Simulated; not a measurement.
# CH2FNaO at 2 levels of theory: results, times and hardware

CH2FNaO has 6 atoms, and is taken here with a charge of +1 and with spin multiplicity 2. A run at the r²SCAN-D4/def2-SVP level (67 basis functions) finished in 1.9 s, on 2 threads of an Arm Neoverse V1.

Neighbour distances: Na–O 2.10 Å, C–F 1.29 Å, C–O 1.18 Å, Na–H 2.34 Å. No bond of normal length joins CHFNaO and H, which come within 0.83 Å. Single points, run with an electronic-structure code. Settings: unrestricted. Hardware for each run: 2 threads of an Arm Neoverse V1.
- r²SCAN-D4 (def2-SVP, 67 functions; no search from other starts): 1.9 s; energy −376.02984 hartree
- HF (STO-3G, 26 functions): 0.12 s; energy −370.14371 hartree

No ratio is drawn from the two times, since the runs differ in settings.

The r²SCAN-D4/def2-SVP run was launched with `dft run input.yaml --threads 2 --pin off --max-ram 4350MiB --events-out events.jsonl --progress --plain --runs-dir runs`.

Each time is the wall time of a single run on a shared host, where other jobs can slow it. The times of the program are those of a development build of December 2026. Unless noted, its times include a search for a lower state from other starts. The results hold for the settings shown, and need not be converged.
